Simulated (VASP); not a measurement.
# Al15SbN16 at 2 levels of theory: results, times and hardware

The system is a supercell of composition Al15SbN16. A run at the r²SCAN level (32 atoms, 4×4×2 k mesh) finished in 45 min in VASP, with 1 MPI rank on an AMD EPYC 7R43 (Zen 3).

Cell: 32 atoms, edges of 6.226, 6.226 and 9.962 Å, angles of 90°, 90° and 120°, 10.45 Å³ per atom. Single points with forces and stress, run with VASP 6.6.1. Settings: plane waves to 520 eV with PAW (Al, N, Sb); a 4×4×2 k mesh; no spin polarisation. Hardware for each run: 1 MPI rank on an AMD EPYC 7R43 (Zen 3).

| Method | Gap (eV) | Pressure (GPa) | Largest force (eV/Å) | Wall time | Notes |
| --- | --- | --- | --- | --- | --- |
| PBE | 1.72 | 11.1 | 0.128 | 9.9 min |  |
| r²SCAN | 2.00 | 6.5 | 0.288 | 45 min | also field gradients |

No cost ratio is given, since the runs differ in settings. The gap is 0.28 eV wider with r²SCAN than with PBE. The time of r²SCAN includes a first step with PBE, which took 10 min. A busy host probably lengthened the run of PBE.

Each step of the r²SCAN run was launched with `mpirun -np 1 vasp_std > vasp.out`.

Times are wall-clock times, each measured once on a host shared with other jobs, which makes it rough. Gaps lie between the cell's highest filled and lowest empty level on the k mesh. Results belong to these settings; their convergence is not shown here.
